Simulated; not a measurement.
# What r²SCAN and CCSD(T) cost for C3H9OPSi2

C3H9OPSi2 (SMILES CC#C[SiH2]O[SiH2]P) has 16 atoms, and is taken here as neutral and with spin multiplicity 1. A run at the CCSD(T)/def2-SVP level (155 basis functions) finished in 28 s, on 4 threads of an Arm Neoverse V1. Every run below took under a minute.

Neighbour distances include: Si–P 2.28 Å, Si–O 1.66 Å, Si–C 1.83 Å, C–C 1.22 to 1.45 Å. Single points, run with an electronic-structure code. Each one ran with 4 threads of an Arm Neoverse V1.

| Method | Basis | Energy (hartree) | Correlation energy (hartree) | Wall time | Notes |
| --- | --- | --- | --- | --- | --- |
| MP2 | def2-TZVPP (376 functions) | −1113.58970 | −1.10722 | 12 s | 19 frozen orbitals |
| CCSD(T) | def2-SVP (155 functions) | −1112.92057 | −0.99594 | 28 s | 19 frozen orbitals |

No cost ratio is given, since the runs differ in settings.

Another geometry was used too. Neighbour distances include: Si–P 2.24 Å, Si–O 1.61 to 1.64 Å, Si–C 1.84 Å, C–C 1.21 to 1.44 Å. Single point, run with an electronic-structure code. Settings: def2-SVP (155 functions); no search from other starts. r²SCAN-D4 took 2.2 s on 4 threads of an Arm Neoverse V1. Result: energy −1114.69806 hartree.

The CCSD(T)/def2-SVP run was launched with `dft run input.yaml --threads 4 --pin off --max-ram 7830MiB --events-out events.jsonl --progress --plain --runs-dir runs`.

Times are wall-clock times, each measured once on a host shared with other jobs, which makes it rough. The program was a development build of December 2026, and later builds may differ in speed. Unless noted, its times include a search for a lower state from other starts. The results hold for the settings shown, and need not be converged.
